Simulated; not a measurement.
# What PBE and r²SCAN cost for GdRu2Si2

The system is a crystal of composition GdRu2Si2. A run at the r²SCAN level (5 atoms, 9×9×9 k mesh) finished in 3.7 min, on 1 thread of an Intel Xeon at 2.3 GHz.

Cell: 5 atoms, space group I4/mmm, edges of 5.639 Å, angles of 136.5°, 136.5° and 63.2°, 16.76 Å³ per atom. Single points with forces and stress, computed with an electronic-structure code. Settings: a 9×9×9 k mesh; spin-polarised.

| Method | Basis | Gap (eV) | Pressure (GPa) | Largest force (eV/Å) | Net moment (μB) | Wall time | Hardware | Notes |
| --- | --- | --- | --- | --- | --- | --- | --- | --- |
| PBE | PAW, 420 eV | none | 2.2 | 0.225 | 7.09 | 32 s | 2 threads, Arm Neoverse V1 | also fields on a grid |
| r²SCAN | PAW, 500 eV | none | −0.3 | 0.062 | 7.19 | 3.7 min | 1 thread, Intel Xeon at 2.3 GHz | also DOS |

No cost ratio is given, since the runs differ in hardware and settings.

The r²SCAN run was launched with `dft run input.yaml --threads 1 --pin off --max-ram 3584MiB --backend cpu --events-out ev --progress --plain --runs-dir out`.

Times are wall-clock times, each measured once on a host shared with other jobs, which makes it rough. The times of the program are those of a development build of December 2026. With spin, its times can include a search for a lower state. Some runs may not have reached the lowest state. The results hold for the settings shown, and need not be converged.
